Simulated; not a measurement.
# Timings for Zn48O47Cl: r²SCAN and HSE06

The system is a supercell of composition Zn48O47Cl with a charge of −1 per cell. A run at the HSE06 level (96 atoms, 1×1×1 shifted k mesh) finished in 67 s, on one NVIDIA H100 GPU and 4 threads of an AMD EPYC 7R13 (Zen 3).

Cell: 96 atoms, edges of 9.690, 11.189 and 10.429 Å, angles of 90°, 11.78 Å³ per atom. Single points with forces, populations and analysis of states, computed with an electronic-structure code. Settings: a 1×1×1 shifted k mesh; no spin polarisation; symmetry off. Hardware for each run: one NVIDIA H100 GPU and 4 threads of an AMD EPYC 7R13 (Zen 3).
- r²SCAN (plane waves to 500 eV with PAW): 7.7 s; gap 1.13 eV, largest force 0.059 eV/Å
- HSE06 (plane waves to 420 eV with PAW): 67 s; gap 1.32 eV, largest force 0.089 eV/Å

No ratio is drawn from the two times, since the runs differ in settings. At one k point in this cell, the results of HSE06 may be off.

The HSE06 run was launched with `dft run in.yaml --threads 4 --pin off --max-ram 42750MiB --runs-dir r --events-out ev --progress --plain --backend cuda --devices 0, --max-vram 37GiB`.

Each time is the wall time of a single run on a host shared with other jobs, which makes it rough. Other jobs may have used the GPU too. The times of the program are those of a development build of December 2026. Gaps lie between the cell's highest filled and lowest empty level on the k mesh. Results belong to these settings; their convergence is not shown here.
